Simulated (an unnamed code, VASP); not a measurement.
# GaGeTe at 2 levels of theory: results, times and hardware

The system is a crystal of composition GaGeTe. A relaxation of cell and atoms at the r²SCAN+rVV10 level (6 atoms, 6×4×4 k mesh) took 4.6 min in the unnamed code, on 2 threads of an Arm Neoverse V1.

Starting cell: 6 atoms, space group Pmmn, edges of 3.861, 5.370 and 6.818 Å, angles of 90°, 23.56 Å³ per atom. Relaxation of cell and atoms, computed with the unnamed code. Settings: plane waves to 500 eV with PAW; a 6×4×4 k mesh; no spin polarisation. r²SCAN+rVV10 took 4.6 min on 2 threads of an Arm Neoverse V1. Result: relaxed volume 24.77 Å³/atom, no gap.

The cell is the same as at the start above. Single point with forces and stress, run with VASP 6.6.1. Settings: plane waves to 500 eV with PAW (Ga_d, Ge_d, Te); a 6×6×2 k mesh; no spin polarisation; PBEsol with 1 MPI rank on a virtual AMD Turin. Result: no gap, pressure 0.0 GPa, largest force 0.008 eV/Å.

A busy host probably lengthened the run of PBEsol.

The r²SCAN+rVV10 run was launched with `dft run input.yaml --threads 2 --pin off --max-ram 2211MiB --backend cpu --events-out ev --progress --plain --runs-dir out`.

Each time is the wall time of a single run on a host shared with other jobs, which makes it rough. The times of the unnamed code are those of a development build of December 2026. The 6×6×2 mesh is coarse, and a denser one would cost more. The results hold for the settings shown, and need not be converged.
